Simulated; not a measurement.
CH4AlGaGe: results and run times by method

CH4AlGaGe has 8 atoms, and is taken here as neutral and with spin multiplicity 1. A run at the r²SCAN-D4/def2-SVP level (116 basis functions) took 2.4 s, on 2 threads of an Intel Xeon Platinum 8259CL (Cascade Lake). Every run below took under ten seconds.

Neighbour distances include: Al–Ge 2.63 Å, Ge–C 1.98 Å, Ga–C 2.18 Å, Al–C 1.96 Å. Single points, run with an electronic-structure code. Hardware for each run: 2 threads of an Intel Xeon Platinum 8259CL (Cascade Lake).

Method     Basis                     Energy (hartree)  HOMO–LUMO gap (eV)  Wall time  Notes
r²SCAN-D4  def2-SVP (116 functions)  −4284.06099       2.22                2.4 s      no search from other starts
HF         STO-3G (54 functions)     −4231.22723       –                   3.9 s

No ratio is drawn from the two times, since the runs differ in settings.

The r²SCAN-D4/def2-SVP run was launched with:
    dft run input.yaml --threads 2 --pin off --max-ram 4350MiB --events-out events.jsonl --progress --plain --runs-dir runs

Each time is the wall time of a single run on a shared host, where other jobs can slow it. The times of the program are those of a development build of December 2026. Unless noted, its times include a search for a lower state from other starts. The results hold for the settings shown, and need not be converged.
